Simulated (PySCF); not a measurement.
# Timings for C5H9OPSi: KT3 and PBE0

C5H9OPSi (SMILES CC1=C[PH](=O)C([SiH3])=C1) has 17 atoms, and is taken here as neutral and with spin multiplicity 1. A TDDFT calculation at the PBE0/def2-SVPD level (243 basis functions) needed 39 s in PySCF, on 1 thread of an Intel Xeon 6975P-C (Granite Rapids). Every run below took under a minute.

Neighbour distances include: P–O 1.46 Å, C–P 1.81 Å, Si–C 1.87 Å, C–C 1.34 to 1.49 Å. TDDFT calculation with polarisability and fields on a grid, run with PySCF 2.14.0 (with in-house routines). Settings: def2-SVPD (243 functions); density fitting. PBE0 (6 singlets and 2 triplets) took 39 s on 1 thread of an Intel Xeon 6975P-C (Granite Rapids). Result: lowest singlet excitation 3.88 eV, HOMO–LUMO gap 4.99 eV.

Neighbour distances include: P–O 1.46 Å, C–P 1.81 Å, Si–C 1.87 Å, C–C 1.34 to 1.49 Å. NMR calculation with field gradients and a triplet excitation, computed with PySCF 2.14.0 (with in-house routines). Settings: def2-SVP (165 functions); density fitting. KT3 took 38 s on 1 thread of an Arm Neoverse V1. Result: mean C shielding 84.2 ppm, mean H shielding 27.52 ppm, HOMO–LUMO gap 3.05 eV.

Each time is the wall time of a single run on a host shared with other jobs, which makes it rough. Results belong to these settings; their convergence is not shown here.
